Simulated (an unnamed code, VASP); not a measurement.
# SrTiTe3: PBE and r²SCAN

The system is a crystal of composition SrTiTe3. A relaxation of cell and atoms at the r²SCAN+U level (5 atoms, 4×4×4 k mesh) finished in 2.5 min in the unnamed code, on 1 thread of an Intel Xeon at 2.5 GHz (Skylake/Cascade Lake).

Starting cell: 5 atoms, space group Pm-3m, edges of 4.888 Å, angles of 90°, 23.36 Å³ per atom. Relaxation of cell and atoms, computed with the unnamed code. Settings: plane waves to 500 eV with PAW; a 4×4×4 k mesh; no spin polarisation. r²SCAN+U (U = 4 eV on Ti) took 2.5 min on 1 thread of an Intel Xeon at 2.5 GHz (Skylake/Cascade Lake). Result: relaxed volume 33.37 Å³/atom, no gap.

Starting cell: 5 atoms, space group Pm-3m, edges of 5.434 Å, angles of 90°, 32.08 Å³ per atom. Relaxation of cell and atoms, computed with VASP 6.6.1. Settings: plane waves to 600 eV with PAW (Sr_sv, Te, Ti_sv); an 8×8×8 k mesh; no spin polarisation; PBE. Result: relaxed volume 32.33 Å³/atom, no gap.

A busy host probably lengthened the run of PBE.

The r²SCAN+U run was launched with `dft run input.yaml --threads 1 --pin off --max-ram 2560MiB --backend cpu --events-out ev --progress --plain --runs-dir out`.

Times are wall-clock times, each measured once on a host shared with other jobs, which makes it rough. The unnamed code was a development build of December 2026, and later builds may differ in speed. The results hold for the settings shown, and need not be converged.
